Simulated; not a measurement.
# The cost of calculations on HfO

HfO has 2 atoms, and is taken here as neutral and with spin multiplicity 7, which need not be its ground state. A run at the B2PLYP/def2-QZVPP level (138 basis functions) took 38 s, on one NVIDIA H100 GPU and 2 threads of an AMD EPYC 7R13 (Zen 3). Every run below took under five minutes.

Neighbour distances: Hf–O 2.00 Å. Single points, computed with an electronic-structure code. Settings: unrestricted; core potential.

| Method | Basis | Energy (hartree) | Correlation energy (hartree) | Wall time | Hardware | Notes |
| --- | --- | --- | --- | --- | --- | --- |
| PBE | def2-SVP (46 functions) | −122.69093 | – | 15 s | 1 thread, Arm Neoverse V2 |  |
| r²SCAN | def2-SVP (46 functions) | −122.74427 | – | 57 s | 1 thread, Arm Neoverse V2 |  |
| HF | def2-SVP (46 functions) | −121.96982 | – | 3.0 s | 1 thread, Arm Neoverse V2 |  |
| HSE06 | def2-SVP (46 functions) | −122.66289 | – | 18 s | 1 thread, Arm Neoverse V2 |  |
| PBE0 | def2-SVP (46 functions) | −122.66656 | – | 5.5 s | 1 thread, Arm Neoverse V2 |  |
| ωB97M-V | def2-SVP (46 functions) | −122.64119 | – | 35 s | 1 thread, Arm Neoverse V2 |  |
| B2PLYP | def2-SVP (46 functions) | −122.50647 | – | 11 s | 1 thread, Arm Neoverse V2 | 5 frozen orbitals |
| B2PLYP | def2-QZVPP (138 functions) | −122.63458 | – | 38 s | 1 × NVIDIA H100 + 2 threads, AMD EPYC 7R13 (Zen 3) | 5 frozen orbitals |
| RPA@PBE | def2-SVP (46 functions) | −122.24608 | −0.29110 | 17 s | 1 thread, Arm Neoverse V2 | 5 frozen orbitals |
| CCSD(T) | def2-SVP (46 functions) | −122.12727 | −0.15746 | 27 s | 1 thread, Arm Neoverse V2 | 5 frozen orbitals |
| CCSDT(Q) | def2-SVP (46 functions) | −122.12826 | −0.15844 | 70 s | 1 thread, Arm Neoverse V2 | 5 frozen orbitals |

No ratio to PBE/def2-SVP is drawn for the higher levels, because of different hardware or settings or searches for a lower state. CCSDT(Q)/def2-SVP lies 0.99 millihartree below CCSD(T)/def2-SVP.

The B2PLYP/def2-QZVPP run was launched with `dft run in.yaml --threads 2 --pin off --events-out ev --progress --plain --max-ram 24576MiB --backend cuda --devices 0, --max-vram 18GiB`.

Each time is the wall time of a single run on a host shared with other jobs, which makes it rough. Other jobs may have used the GPU too. The program was a development build of December 2026, and later builds may differ in speed. Unless noted, its times include a search for a lower state from other starts. Results belong to these settings; their convergence is not shown here.
